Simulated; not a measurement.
# How long does CCSD(T) take for AlF4?

AlF4 (SMILES [F-].[F][Al]([F])[F]) has 5 atoms, and is taken here with a charge of −1 and with spin multiplicity 1. A run at the CCSD(T)/def2-TZVPPD level (208 basis functions) took 33 s, on 4 threads of an Arm Neoverse V1. Every run below took under a minute.

Neighbour distances: Al–F 1.69 Å. No bond of normal length joins F and AlF3, which come within 3.38 Å. Single points, computed with an electronic-structure code. Settings: def2-TZVPPD (208 functions). Hardware for each run: 4 threads of an Arm Neoverse V1.
- PBE-D4: 1.6 s; energy −641.76305 hartree
- r²SCAN-D4: 2.8 s; energy −642.07864 hartree
- B3LYP-D4: 2.3 s; energy −642.29977 hartree
- PBE0-D4: 2.0 s; energy −641.76609 hartree, HOMO–LUMO gap 4.00 eV
- ωB97M-V: 6.0 s; energy −642.16067 hartree
- CCSD(T) (9 frozen orbitals): 33 s; energy −641.24932 hartree, correlation energy −1.14912 hartree

On like hardware and at like settings, r²SCAN-D4 took about 1.8 times as long as PBE-D4, ωB97M-V about 3.8 times and CCSD(T) about 21 times.

The CCSD(T) run was launched with `dft run in.yaml --threads 4 --pin off --events-out ev --progress --plain --max-ram 9574MiB`.

Times are wall-clock times, each measured once on a host shared with other jobs, which makes it rough. The program was a development build of December 2026, and later builds may differ in speed. Unless noted, its times include a search for a lower state from other starts. Results belong to these settings; their convergence is not shown here.
